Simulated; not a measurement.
What HF and B3LYP cost for CH7FSn

CH7FSn has 10 atoms, and is taken here as neutral and with spin multiplicity 1. A geometry optimisation at the B3LYP/def2-SVPD level (131 basis functions) needed 12 s, on 4 threads of an AMD EPYC 9R45 (Zen 5). Every run below took under five minutes.

Neighbour distances at the start include: Sn–F 1.92 Å, Sn–C 2.15 Å, Sn–H 1.72 Å, C–H 1.10 Å. No bond of normal length joins CH5FSn and H2, which come within 2.13 Å. Geometry optimisation, run with an electronic-structure code. Settings: def2-SVPD (131 functions); core potential. B3LYP took 12 s on 4 threads of an AMD EPYC 9R45 (Zen 5). Result: energy −356.41757 hartree, dipole 3.41 D.

Neighbour distances at the start include: Sn–F 1.90 Å, Sn–C 2.15 Å, Sn–H 1.70 to 1.71 Å, C–H 1.09 Å. No bond of normal length joins CH5FSn and H2, which come within 2.13 Å. Geometry optimisation, computed with an electronic-structure code. Settings: def2-SVP (89 functions); core potential. HF took 72 s on 1 thread of an Arm Neoverse V1. Result: energy −354.59008 hartree, dipole 3.63 D.

The B3LYP/def2-SVPD run was launched with:
    dft run input.yaml --threads 4 --pin off --max-ram 5120MiB --backend cpu --events-out ev --progress --plain --runs-dir out

Times are wall-clock times, each measured once on a host shared with other jobs, which makes it rough. The times of the program are those of a development build of December 2026. Unless noted, its times include a search for a lower state from other starts. Results belong to these settings; their convergence is not shown here.
